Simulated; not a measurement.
# SiH3SI at 2 levels of theory: results, times and hardware

SiH3SI (SMILES S[SiH2]I) has 6 atoms, and is taken here as neutral and with spin multiplicity 1. A geometry optimisation at the PBE0/def2-SVP level (77 basis functions) needed 24 s, on 1 thread of an Arm Neoverse V2. Every run below took under a minute.

Neighbour distances at the start: Si–I 2.47 Å, Si–S 2.14 Å, S–H 1.33 Å, Si–H 1.44 to 1.45 Å. Geometry optimisation, computed with an electronic-structure code. Settings: def2-SVP (77 functions); core potential. PBE0 took 24 s on 1 thread of an Arm Neoverse V2. Result: energy −986.78285 hartree, dipole 1.20 D.

Neighbour distances at the start: Si–I 2.46 Å, Si–S 2.13 Å, S–H 1.37 Å, Si–H 1.48 to 1.50 Å. Geometry optimisation, run with an electronic-structure code. Settings: def2-SVP (77 functions); core potential. HF took 14 s on 1 thread of an Arm Neoverse V1. Result: energy −984.71095 hartree, dipole 1.40 D.

The PBE0 run was launched with `dft run input.yaml --threads 1 --pin off --max-ram 2048MiB --backend cpu --events-out ev --progress --plain --runs-dir out`.

Each time is the wall time of a single run on a shared host, where other jobs can slow it. The program was a development build of December 2026, and later builds may differ in speed. Unless noted, its times include a search for a lower state from other starts. The results hold for the settings shown, and need not be converged.
